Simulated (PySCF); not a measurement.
# C5H7N: results and run times by method

C5H7N (SMILES [H]N=CC(=C)C=C) has 13 atoms, and is taken here as neutral and with spin multiplicity 1. An NMR calculation at the B3LYP/aug-cc-pVDZ level (201 basis functions) needed 18 s in PySCF, on 1 thread of an Arm Neoverse V2.

Neighbour distances: C–N 1.26 Å, C–C 1.33 to 1.47 Å, N–H 1.02 Å, C–H 1.08 to 1.10 Å. NMR calculations with field gradients, computed with PySCF 2.14.0 (with in-house routines). Settings: density fitting. Each one ran with 1 thread of an Arm Neoverse V2.

| Method | Basis | Mean C shielding (ppm) | Mean H shielding (ppm) | HOMO–LUMO gap (eV) | Wall time | Notes |
| --- | --- | --- | --- | --- | --- | --- |
| B3LYP | aug-cc-pVDZ (201 functions) | 59.7 | 24.59 | 4.79 | 18 s | also a triplet excitation |
| PBE0 | pcSseg-1 (137 functions) | 45.8 | 24.40 | 5.31 | 8.8 s |  |

No cost ratio is given, since the runs differ in settings.

Times are wall-clock times, each measured once on a host shared with other jobs, which makes it rough. Results belong to these settings; their convergence is not shown here.
